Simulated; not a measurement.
# The cost of calculations on CH5FO2Zn

CH5FO2Zn has 10 atoms, and is taken here as neutral and with spin multiplicity 1. A geometry optimisation at the B3LYP-D4/def2-SVP level (112 basis functions) finished in 48 s, on 2 threads of an Arm Neoverse V1. Every run below took under five minutes.

Neighbour distances at the start include: Zn–O 1.77 to 1.85 Å, C–O 1.40 Å, F–H 0.91 Å, O–H 0.97 Å. No bond of normal length joins CH4O2Zn and HF, which come within 2.26 Å. Geometry optimisation, computed with an electronic-structure code. Settings: def2-SVP (112 functions). B3LYP-D4 took 48 s on 2 threads of an Arm Neoverse V1. Result: energy −2070.40331 hartree, dipole 1.40 D.

Neighbour distances at the start include: Zn–O 1.76 to 1.85 Å, C–O 1.39 Å, F–H 0.91 Å, O–H 0.96 Å. No bond of normal length joins CH4O2Zn and HF, which come within 2.26 Å. Geometry optimisation, computed with an electronic-structure code. Settings: def2-SVP (112 functions); unrestricted. PBE0 took 96 s on 4 threads of an Arm Neoverse N1. Result: energy −2069.80789 hartree, dipole 4.12 D.

The B3LYP-D4 run was launched with `dft run input.yaml --threads 2 --pin off --max-ram 3072MiB --backend cpu --events-out ev --progress --plain --runs-dir out`.

Times are wall-clock times, each measured once on a shared host, where other jobs can slow it. The program was a development build of December 2026, and later builds may differ in speed. Unless noted, its times include a search for a lower state from other starts. Results belong to these settings; their convergence is not shown here.
